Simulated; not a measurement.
The cost of calculations on CH7BGeO

CH7BGeO (SMILES [BH2][GeH]([CH3])[OH]) has 11 atoms, and is taken here as neutral and with spin multiplicity 1. A run at the CCSD(T)/def2-TZVPP level (239 basis functions) took 2.0 min, on 4 threads of an Arm Neoverse V2. Every run below took under five minutes.

Neighbour distances include: Ge–O 1.80 Å, Ge–C 1.96 Å, B–Ge 2.05 Å, Ge–H 1.55 Å. Single points, run with an electronic-structure code. Each run used 4 threads of an Arm Neoverse V2.

Method     Basis                       Energy (hartree)  Correlation energy (hartree)  HOMO–LUMO gap (eV)  Dipole (D)  Wall time  Notes
PBE-D4     def2-TZVPP (239 functions)  −2218.94016       –                             3.04                1.58        1.9 s      also forces
r²SCAN-D4  def2-TZVPP (239 functions)  −2219.35098       –                             3.72                1.60        3.8 s      also forces
B3LYP-D4   def2-TZVPP (239 functions)  −2219.51290       –                             5.07                1.58        3.5 s      also forces
PBE0-D4    def2-TZVPP (239 functions)  −2219.01351       –                             5.52                –           2.3 s
ωB97X-V    def2-TZVPP (239 functions)  −2219.21117       –                             10.09               –           6.5 s
B2PLYP     def2-TZVPP (239 functions)  −2218.95659       –                             –                   –           4.0 s      12 frozen orbitals
MP2        def2-QZVPP (470 functions)  −2218.04443       −1.08234                      –                   –           17 s       12 frozen orbitals
CCSD(T)    def2-TZVPP (239 functions)  −2217.75995       −0.84660                      –                   –           2.0 min    12 frozen orbitals

With matching settings and hardware, r²SCAN-D4/def2-TZVPP took about 2.0 times as long as PBE-D4/def2-TZVPP, and B3LYP-D4/def2-TZVPP about 1.8 times. No ratio to PBE-D4/def2-TZVPP is drawn for the other higher levels, since the runs differ in settings.

The CCSD(T)/def2-TZVPP run was launched with:
    dft run in.yaml --threads 4 --pin off --events-out ev --progress --plain --max-ram 10444MiB

Times are wall-clock times, each measured once on a shared host, where other jobs can slow it. The program was a development build of December 2026, and later builds may differ in speed. Unless noted, its times include a search for a lower state from other starts. Results belong to these settings; their convergence is not shown here.
